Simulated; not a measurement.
# ZrAl47HO72 at 4 levels of theory: results, times and hardware

The system is a supercell of composition ZrAl47HO72 with a charge of +1 per cell. A run at the HSE06 level (121 atoms, 1×1×1 k mesh) took 72 s, on one NVIDIA H100 GPU and 4 threads of an AMD EPYC 7R13 (Zen 3). Every run below took under five minutes.

Cell: 121 atoms, edges of 9.548, 9.548 and 13.014 Å, angles of 90°, 90° and 120°, 8.49 Å³ per atom. Single points with forces, populations and analysis of states, run with an electronic-structure code. Settings: spin-polarised.

| Method | Basis | k mesh | Gap (eV) | Largest force (eV/Å) | Net moment (μB) | Wall time | Hardware | Notes |
| --- | --- | --- | --- | --- | --- | --- | --- | --- |
| PBE | PAW, 420 eV | 1×1×1 shifted | 2.19 | 0.126 | 1.00 | 17 s | 1 × NVIDIA H100 + 4 threads, AMD EPYC 7R13 (Zen 3) | symmetry off |
| PBEsol | PAW, 420 eV | 1×1×1 | 1.92 | 0.059 | 1.00 | 17 s | 1 × NVIDIA H100 + 4 threads, AMD EPYC 7R13 (Zen 3) |  |
| r²SCAN | PAW, 500 eV | 1×1×1 shifted | 3.26 | 0.185 | 1.00 | 6.8 s | 1 × NVIDIA GB200 + 8 threads, Arm Neoverse V2 | symmetry off |
| HSE06 | PAW, 420 eV | 1×1×1 | 4.01 | 0.194 | 1.00 | 72 s | 1 × NVIDIA H100 + 4 threads, AMD EPYC 7R13 (Zen 3) |  |

No ratio to PBE is drawn for r²SCAN or HSE06, since the runs differ in hardware or settings. The gap is 2.09 eV wider with HSE06 than with PBEsol.

The HSE06 run was launched with `dft run in.yaml --threads 4 --pin off --max-ram 61750MiB --runs-dir r --events-out ev --progress --plain --backend cuda --devices 0, --max-vram 37GiB`.

Each time is the wall time of a single run on a host shared with other jobs, which makes it rough. Other jobs may have used the GPU too. The times of the program are those of a development build of December 2026. With spin, its times can include a search for a lower state. Gaps lie between the cell's highest filled and lowest empty level on the k mesh. The 1×1×1 mesh is coarse, and a denser one would cost more. Results belong to these settings; their convergence is not shown here.
